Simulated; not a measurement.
# How long does HSE06 take for Mg31AlSe32?

The system is a supercell of composition Mg31AlSe32 with a charge of +1 per cell. A run at the HSE06 level (64 atoms, 1×1×1 shifted k mesh) needed 43 s, on one NVIDIA GB300 GPU and 8 threads of an Arm Neoverse V2. Every run below took under a minute.

Cell: 64 atoms, edges of 10.899 Å, angles of 90°, 20.23 Å³ per atom. Single point with forces, populations and analysis of states, run with an electronic-structure code. Settings: plane waves to 420 eV with PAW; a 1×1×1 shifted k mesh; no spin polarisation; symmetry off. HSE06 took 43 s on one NVIDIA GB300 GPU and 8 threads of an Arm Neoverse V2. Result: gap 2.89 eV, largest force 0.038 eV/Å.

Starting cell: 64 atoms, edges of 10.899 Å, angles of 90°, 20.23 Å³ per atom. Its atoms' positions may differ from those above. Relaxation of the atoms, computed with an electronic-structure code. Further output: populations. Settings: plane waves to 420 eV with PAW; a 1×1×1 shifted k mesh; no spin polarisation; symmetry off. PBEsol took 5.8 s on one NVIDIA GB300 GPU and 8 threads of an Arm Neoverse V2. Result: gap 2.01 eV.

The HSE06 run was launched with `dft run in.yaml --threads 8 --pin off --max-ram 118750MiB --runs-dir r --events-out ev --progress --plain --backend cuda --devices 0,`.

Times are wall-clock times, each measured once on a shared host, where other jobs can slow it. Other jobs may have used the GPU too. The times of the program are those of a development build of December 2026. Gaps lie between the cell's highest filled and lowest empty level on the k mesh. The results hold for the settings shown, and need not be converged.
